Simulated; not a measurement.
# The cost of calculations on InGaNH3S

InGaNH3S (SMILES [NH2+]1[GaH-]2[S][In]12) has 7 atoms, and is taken here as neutral and with spin multiplicity 1. A run at the CCSD(T)/def2-SVP level (105 basis functions) took 6.6 s, on 2 threads of an Intel Xeon 6975P-C (Granite Rapids). Every run below took under ten seconds.

Neighbour distances include: In–Ga 3.21 Å, In–S 2.66 Å, In–N 2.56 Å, Ga–S 2.14 Å. Single points, run with an electronic-structure code. Settings: core potential. Each run used 2 threads of an Intel Xeon 6975P-C (Granite Rapids).
- PBE0 (def2-TZVPD, 220 functions; also forces): 6.3 s; energy −2569.43508 hartree, HOMO–LUMO gap 4.55 eV, dipole 3.89 D
- MP2 (def2-TZVPP, 213 functions; 19 frozen orbitals): 4.2 s; energy −2567.23015 hartree, correlation energy −0.89376 hartree
- CCSD(T) (def2-SVP, 105 functions; 19 frozen orbitals): 6.6 s; energy −2566.51342 hartree, correlation energy −0.63318 hartree

No ratio to PBE0/def2-TZVPD is drawn for MP2/def2-TZVPP or CCSD(T)/def2-SVP, since the runs differ in settings.

The CCSD(T)/def2-SVP run was launched with `dft run input.yaml --threads 2 --pin off --max-ram 4350MiB --events-out events.jsonl --progress --plain --runs-dir runs`.

Each time is the wall time of a single run on a host shared with other jobs, which makes it rough. The program was a development build of December 2026, and later builds may differ in speed. Unless noted, its times include a search for a lower state from other starts. The results hold for the settings shown, and need not be converged.
